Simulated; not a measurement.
# How long does BHLYP take for C3H4O?

C3H4O (SMILES C#COC) has 8 atoms, and is taken here as neutral and with spin multiplicity 1. A geometry optimisation at the BHLYP/def2-SVP level (76 basis functions) needed 7.9 s, on 1 thread of an Arm Neoverse V2.

Neighbour distances at the start: C–O 1.32 to 1.36 Å, C–C 1.15 Å, C–H 1.10 to 1.13 Å. Geometry optimisations, computed with an electronic-structure code. Settings: def2-SVP (76 functions).
- r²SCAN: 21 s on 1 thread of an Arm Neoverse V1; energy −191.58368 hartree, dipole 2.14 D
- BHLYP (no search from other starts): 7.9 s on 1 thread of an Arm Neoverse V2; energy −191.58562 hartree, dipole 2.05 D

No ratio is drawn from the two times, since the runs differ in hardware and settings.

The BHLYP run was launched with `dft run input.yaml --threads 1 --pin off --max-ram 2048MiB --backend cpu --events-out ev --progress --plain --runs-dir out`.

Times are wall-clock times, each measured once on a host shared with other jobs, which makes it rough. The times of the program are those of a development build of December 2026. Unless noted, its times include a search for a lower state from other starts. Results belong to these settings; their convergence is not shown here.
